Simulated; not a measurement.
What PBE and PBE0 cost for TaNHCl3

TaNHCl3 has 6 atoms, and is taken here with a charge of −1 and with spin multiplicity 2. A run at the PBE0-D4/def2-TZVPD level (227 basis functions) took 16 s, on 4 threads of an Arm Neoverse V2, building on an earlier run. Every run below took under a minute.

Neighbour distances: Ta–Cl 2.30 Å, Ta–N 1.74 Å, N–H 1.01 Å. Single points, run with an electronic-structure code. Settings: def2-TZVPD (227 functions); unrestricted; no search from other starts; core potential; started from an earlier run. Each run used 4 threads of an Arm Neoverse V2.

Method     Energy (hartree)  Wall time
PBE-D4     −1492.73466       10 s
r²SCAN-D4  −1493.23525       56 s
PBE0-D4    −1492.79840       16 s

No ratio to PBE-D4 is drawn for r²SCAN-D4 or PBE0-D4, because of a start from an earlier run. The highest filled level lies above zero in at least one run, where the extra charge is then held only by the finite basis.

The PBE0-D4 run was launched with:
    dft run in.yaml --threads 4 --pin off --events-out ev --progress --plain --max-ram 3916MiB

Each time is the wall time of a single run on a shared host, where other jobs can slow it. The times of the program are those of a development build of December 2026. Results belong to these settings; their convergence is not shown here.
